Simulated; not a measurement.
# How long does CCSD(T) take for C3H7ClOSn?

C3H7ClOSn (SMILES CC(C)[O][Sn][Cl]) has 13 atoms, and is taken here as neutral and with spin multiplicity 1. A run at the CCSD(T)/def2-TZVPP level (314 basis functions) took 6.5 s, on one NVIDIA H100 GPU and 2 threads of an AMD EPYC 7R13 (Zen 3). Every run below took under a minute.

Neighbour distances include: Sn–Cl 2.40 Å, Sn–O 1.95 Å, C–O 1.42 Å, C–C 1.52 Å. Single points, run with an electronic-structure code. Settings: core potential. Each run used one NVIDIA H100 GPU and 2 threads of an AMD EPYC 7R13 (Zen 3).

| Method | Basis | Energy (hartree) | Correlation energy (hartree) | HOMO–LUMO gap (eV) | Dipole (D) | Wall time | Notes |
| --- | --- | --- | --- | --- | --- | --- | --- |
| PBE-D4 | def2-TZVPP (314 functions) | −868.01748 | – | 3.26 | 1.74 | 1.9 s | also forces |
| r²SCAN-D4 | def2-TZVPP (314 functions) | −868.38253 | – | 3.60 | 1.77 | 3.4 s | also forces |
| PBE0-D4 | def2-TZVPP (314 functions) | −868.07569 | – | 5.19 | – | 2.9 s |  |
| ωB97M-V | def2-TZVPP (314 functions) | −868.28080 | – | 9.09 | 1.86 | 4.0 s | also forces |
| ωB97X-V | def2-TZVPP (314 functions) | −868.29186 | – | 9.32 | – | 3.0 s |  |
| B2PLYP | def2-TZVPP (314 functions) | −867.94114 | – | – | – | 3.3 s | 13 frozen orbitals |
| MP2 | def2-QZVPP (590 functions) | −867.13780 | −1.54596 | – | – | 5.5 s | 13 frozen orbitals |
| CCSD(T) | def2-TZVPP (314 functions) | −866.91576 | −1.34822 | – | – | 6.5 s | 13 frozen orbitals |

No ratio to PBE-D4/def2-TZVPP is drawn for the higher levels, because of different settings or a GPU on a shared host.

Another geometry was used too. Neighbour distances include: Sn–Cl 2.39 Å, Sn–O 1.96 Å, C–O 1.42 Å, C–C 1.52 Å. Single points, computed with an electronic-structure code. Settings: def2-TZVPP (314 functions); core potential. Each one ran with 4 threads of an Arm Neoverse V2.

| Method | Energy (hartree) | Correlation energy (hartree) | HOMO–LUMO gap (eV) | Wall time | Notes |
| --- | --- | --- | --- | --- | --- |
| BLYP-D4 | −868.33865 | – | 3.39 | 4.1 s |  |
| RPA@PBE | −867.46524 | −1.97337 | – | 12 s | 13 frozen orbitals |

On like hardware and at like settings, RPA@PBE took about 3.0 times as long as BLYP-D4.

The CCSD(T)/def2-TZVPP run was launched with `dft run in.yaml --threads 2 --pin off --events-out ev --progress --plain --max-ram 31744MiB --backend cuda --devices 0, --max-vram 18GiB`.

Times are wall-clock times, each measured once on a host shared with other jobs, which makes it rough. Other jobs may have used the GPU too. The times of the program are those of a development build of December 2026. Unless noted, its times include a search for a lower state from other starts. The results hold for the settings shown, and need not be converged.
